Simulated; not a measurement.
# In2TeO2 at 2 levels of theory: results, times and hardware

The system is a crystal of composition In2TeO2. A run at the r²SCAN level (5 atoms, 12×12×6 k mesh) finished in 29 s, on 1 thread of an Intel Xeon Platinum 8488C (Sapphire Rapids).

Cell: 5 atoms, space group P-3m1, edges of 3.806, 3.806 and 7.278 Å, angles of 90°, 90° and 120°, 18.26 Å³ per atom. Single points with forces and stress, computed with an electronic-structure code. Settings: a 12×12×6 k mesh; no spin polarisation. Each run used 1 thread of an Intel Xeon Platinum 8488C (Sapphire Rapids).

| Method | Basis | Gap (eV) | Pressure (GPa) | Largest force (eV/Å) | Wall time | Notes |
| --- | --- | --- | --- | --- | --- | --- |
| PBE | PAW, 420 eV | none | 0.0 | 0.003 | 75 s | also bands on a path, DOS, Bader charges, populations and fields on a grid |
| r²SCAN | PAW, 500 eV | none | −3.7 | 0.174 | 29 s |  |

No ratio is drawn from the two times, since the runs differ in settings.

The r²SCAN run was launched with `dft run input.yaml --threads 1 --pin off --max-ram 2560MiB --backend cpu --events-out ev --progress --plain --runs-dir out`.

Times are wall-clock times, each measured once on a host shared with other jobs, which makes it rough. The times of the program are those of a development build of December 2026. Results belong to these settings; their convergence is not shown here.
